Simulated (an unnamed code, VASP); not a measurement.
CsLi2I3: results and run times by method

The system is a crystal of composition CsLi2I3. A relaxation of cell and atoms at the r²SCAN+rVV10 level (6 atoms, 6×6×2 k mesh) needed 69 min in VASP, with 1 MPI rank on an Intel Xeon.

Starting cell: 6 atoms, space group P-3m1, edges of 4.444, 4.444 and 11.783 Å, angles of 90°, 90° and 120°, 33.59 Å³ per atom. Relaxation of cell and atoms, computed with VASP 6.6.1. Settings: plane waves to 830 eV with PAW (Cs_sv, I, Li_sv); a 6×6×2 k mesh; no spin polarisation. r²SCAN+rVV10 took 69 min with 1 MPI rank on an Intel Xeon. Result: relaxed volume 34.49 Å³/atom, gap 3.67 eV.

The time of r²SCAN+rVV10 includes a first relaxation with PBE, which took 6.7 min.

Starting cell: 6 atoms, space group P1, edges of 4.484, 4.416 and 11.787 Å, angles of 91°, 89.7° and 119.6°, 33.80 Å³ per atom. Relaxation of cell and atoms, run with the unnamed code. Settings: plane waves to 420 eV with PAW; a 6×6×2 k mesh; no spin polarisation; PBEsol. Result: relaxed volume 33.52 Å³/atom, gap 3.21 eV.

Each step of the r²SCAN+rVV10 run was launched with:
    mpirun -np 1 vasp_std > vasp.out

Each time is the wall time of a single run on a host shared with other jobs, which makes it rough. Gaps are read on the k mesh, which can miss the band edges. The results hold for the settings shown, and need not be converged.
